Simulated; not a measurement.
# What PBE and PBE0 cost for C8H7CoO2Se

C8H7CoO2Se has 19 atoms, and is taken here with a charge of +1 and with spin multiplicity 2. A run at the PBE0-D4/def2-TZVP level (445 basis functions) needed 18 s, on one NVIDIA H100 GPU and 2 threads of an AMD EPYC 7R13 (Zen 3). Every run below took under a minute.

Neighbour distances include: C–Se 1.92 to 1.97 Å, Co–C 1.73 to 2.11 Å, C–O 1.16 Å, C–C 1.42 to 1.46 Å. Single points, run with an electronic-structure code. Settings: def2-TZVP (445 functions); unrestricted; no search from other starts; density fitting. Each one ran with one NVIDIA H100 GPU and 2 threads of an AMD EPYC 7R13 (Zen 3).

| Method | Energy (hartree) | Wall time | Notes |
| --- | --- | --- | --- |
| LDA | −4234.00683 | 5.0 s | started from an earlier run |
| PBE-D4 | −4242.73581 | 11 s | started from an earlier run |
| r²SCAN-D4 | −4243.56340 | 11 s | started from an earlier run |
| PBE0-D4 | −4242.75772 | 18 s |  |
| ωB97M-V | −4243.42146 | 14 s | started from an earlier run |
| ωB97X-V | −4243.27829 | 14 s | started from an earlier run |

No ratio to PBE-D4 is drawn for the higher levels, because of different settings or a start from an earlier run.

The PBE0-D4 run was launched with `dft run in.yaml --threads 2 --pin off --events-out ev --progress --plain --max-ram 22528MiB --backend cuda --devices 0, --max-vram 18GiB`.

Each time is the wall time of a single run on a host shared with other jobs, which makes it rough. Other jobs may have used the GPU too. The program was a development build of December 2026, and later builds may differ in speed. Results belong to these settings; their convergence is not shown here.
